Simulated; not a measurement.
# Si2H6F2 at 12 levels of theory: results, times and hardware

Si2H6F2 has 10 atoms, and is taken here as neutral and with spin multiplicity 1. A run at the CCSD(T)/def2-TZVPP level (230 basis functions) took 83 s, on 4 threads of an Arm Neoverse V2. Every run below took under five minutes.

Neighbour distances: Si–Si 2.55 Å, Si–F 1.59 to 1.60 Å, Si–H 1.48 to 1.68 Å. No bond of normal length joins Si2H5F2 and H, which come within 1.02 Å. The geometry comes from a search for a transition state. Single points, run with an electronic-structure code. Each run used 4 threads of an Arm Neoverse V2.

| Method | Basis | Energy (hartree) | Correlation energy (hartree) | HOMO–LUMO gap (eV) | Wall time | Notes |
| --- | --- | --- | --- | --- | --- | --- |
| BLYP-D4 | def2-TZVPP (230 functions) | −782.36226 | – | – | 1.6 s |  |
| PBE-D4 | def2-TZVPP (230 functions) | −781.89045 | – | – | 1.6 s |  |
| B97M-V | def2-TZVPP (230 functions) | −782.16420 | – | – | 6.5 s |  |
| r²SCAN-D4 | def2-TZVPP (230 functions) | −782.24884 | – | – | 3.1 s |  |
| HF | STO-3G (34 functions) | −770.52859 | – | – | 0.10 s |  |
| B3LYP-D4 | def2-TZVPP (230 functions) | −782.43802 | – | – | 2.0 s |  |
| PBE0-D4 | def2-TZVPP (230 functions) | −781.94435 | – | 6.00 | 2.3 s |  |
| ωB97M-V | def2-TZVPP (230 functions) | −782.26558 | – | – | 6.5 s |  |
| B2PLYP | def2-TZVPP (230 functions) | −782.02170 | – | – | 4.0 s | 12 frozen orbitals |
| MP2 | def2-QZVPP (434 functions) | −781.21356 | −0.88059 | – | 15 s | 12 frozen orbitals |
| RPA@PBE | def2-TZVPP (230 functions) | −781.57153 | −1.33178 | – | 3.7 s | 12 frozen orbitals |
| CCSD(T) | def2-TZVPP (230 functions) | −781.17955 | −0.87529 | – | 83 s | 12 frozen orbitals |

At the same numerical settings on the same kind of machine, B2PLYP/def2-TZVPP took about 2.5 times as long as PBE-D4/def2-TZVPP, RPA@PBE/def2-TZVPP about 2.3 times and CCSD(T)/def2-TZVPP about 52 times. No ratio to PBE-D4/def2-TZVPP is drawn for MP2/def2-QZVPP, since the runs differ in settings.

The CCSD(T)/def2-TZVPP run was launched with `dft run in.yaml --threads 4 --pin off --events-out ev --progress --plain --max-ram 9574MiB`.

Each time is the wall time of a single run on a shared host, where other jobs can slow it. The program was a development build of December 2026, and later builds may differ in speed. Unless noted, its times include a search for a lower state from other starts. Results belong to these settings; their convergence is not shown here.
